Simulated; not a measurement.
# The cost of calculations on C9H8BiF3NO2

C9H8BiF3NO2 (SMILES CC1=CC(C(F)(F)F)=[O+][Bi]([c]2cc[nH]c2)[O]1) has 24 atoms, and is taken here with a charge of +1 and with spin multiplicity 1. A run at the PBE0-D4/def2-TZVP level (563 basis functions) took 11 s, on 8 threads of an Intel Xeon 6975P-C (Granite Rapids). Every run below took under a minute.

Neighbour distances include: Bi–O 2.19 to 2.23 Å, C–Bi 2.17 Å, C–F 1.33 to 1.34 Å, C–O 1.28 to 1.29 Å. Single point, run with an electronic-structure code. Settings: def2-TZVP (563 functions); core potential. PBE0-D4 took 11 s on 8 threads of an Intel Xeon 6975P-C (Granite Rapids). Result: energy −1066.38243 hartree.

Another geometry was used too. Neighbour distances include: Bi–O 2.19 to 2.21 Å, C–Bi 2.17 Å, C–F 1.32 to 1.34 Å, C–O 1.27 to 1.28 Å. Single point, run with an electronic-structure code. Settings: def2-SVP (276 functions); no search from other starts; core potential. r²SCAN-D4 took 5.7 s on 8 threads of an AMD EPYC 7R43 (Zen 3). Result: energy −1065.95790 hartree, HOMO–LUMO gap 2.05 eV.

The PBE0-D4/def2-TZVP run was launched with `dft run input.yaml --threads 8 --pin off --max-ram 13920MiB --events-out events.jsonl --progress --plain --runs-dir runs`.

Each time is the wall time of a single run on a shared host, where other jobs can slow it. The times of the program are those of a development build of December 2026. Unless noted, its times include a search for a lower state from other starts. The results hold for the settings shown, and need not be converged.
